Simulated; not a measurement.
Ta4Ge: results and run times by method

The system is a crystal of composition Ta4Ge. A run at the r²SCAN level (5 atoms, 12×12×12 k mesh) needed 2.0 min, on 1 thread of an AMD EPYC 7R43 (Zen 3). Every run below took under ten minutes.

Cell: 5 atoms, space group I4/mmm, edges of 7.946 Å, angles of 155.3°, 155.3° and 35.3°, 17.56 Å³ per atom. Single points with forces and stress, computed with an electronic-structure code. Settings: a 12×12×12 k mesh; no spin polarisation. Each one ran with 1 thread of an AMD EPYC 7R43 (Zen 3).

Method  Basis        Gap (eV)  Pressure (GPa)  Largest force (eV/Å)  Wall time  Notes
PBE     PAW, 420 eV  none      0.0             0.001                 5.8 min    also bands on a path, DOS, Bader charges, populations and fields on a grid
r²SCAN  PAW, 500 eV  none      −3.1            0.048                 2.0 min

No ratio is drawn from the two times, since the runs differ in settings.

The r²SCAN run was launched with:
    dft run input.yaml --threads 1 --pin off --max-ram 2560MiB --backend cpu --events-out ev --progress --plain --runs-dir out

Each time is the wall time of a single run on a shared host, where other jobs can slow it. The program was a development build of December 2026, and later builds may differ in speed. The results hold for the settings shown, and need not be converged.
